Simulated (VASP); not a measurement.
Au4Ag4 at 2 levels of theory: results, times and hardware

The system is an interface cell of composition Au4Ag4. A run at the r²SCAN level (8 atoms, 12×12×2 k mesh) took 31 min in VASP, with 1 MPI rank on an AMD EPYC (Zen 5).

Cell: 8 atoms, edges of 2.867, 2.867 and 23.149 Å, angles of 90°, 59.7° and 120°. Single point with forces and stress, computed with VASP 6.6.1. Settings: plane waves to 400 eV with PAW (Ag, Au); a 12×12×2 k mesh; no spin polarisation. PBEsol took 8.2 min with 1 MPI rank on an AMD EPYC (Zen 5). Result: no gap, largest force 0.007 eV/Å.

Another structure of this composition: 8 atoms, edges of 2.916, 2.916 and 23.266 Å, angles of 90°, 59.6° and 120°. Single point with forces and stress, computed with VASP 6.6.1. Settings: plane waves to 440 eV with PAW (Ag, Au); a 12×12×2 k mesh; no spin polarisation. r²SCAN took 31 min with 1 MPI rank on an AMD EPYC (Zen 5). Result: no gap, largest force 0.015 eV/Å.

The time of r²SCAN includes a first step with PBE, which took 6.1 min.

Each step of the r²SCAN run was launched with:
    mpirun -np 1 vasp_std > vasp.out

Each time is the wall time of a single run on a host shared with other jobs, which makes it rough. Results belong to these settings; their convergence is not shown here.
